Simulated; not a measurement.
# CH6BGe at 2 levels of theory: results, times and hardware

CH6BGe has 9 atoms, and is taken here with a charge of +1 and with spin multiplicity 1. A run at the CCSD/6-31G* level (72 basis functions) finished in 1.1 s, on 4 threads of an AMD EPYC 9R45 (Zen 5). Every run below took under ten seconds.

Neighbour distances: B–Ge 2.04 Å, B–C 1.53 Å, Ge–H 1.54 to 1.55 Å, C–H 1.09 to 1.10 Å. Single points, computed with an electronic-structure code. Each run used 4 threads of an AMD EPYC 9R45 (Zen 5).

| Method | Basis | Energy (hartree) | Correlation energy (hartree) | Wall time | Notes |
| --- | --- | --- | --- | --- | --- |
| PBE | def2-SVPD (126 functions) | −2142.47194 | – | 0.40 s | also forces |
| CCSD | 6-31G* (72 functions) | −2141.09499 | −0.31181 | 1.1 s | 16 frozen orbitals |

No cost ratio is given, since the runs differ in settings.

The CCSD/6-31G* run was launched with `dft run in.yaml --threads 4 --pin off --events-out ev --progress --plain --max-ram 10444MiB`.

Times are wall-clock times, each measured once on a shared host, where other jobs can slow it. The times of the program are those of a development build of December 2026. Unless noted, its times include a search for a lower state from other starts. Results belong to these settings; their convergence is not shown here.
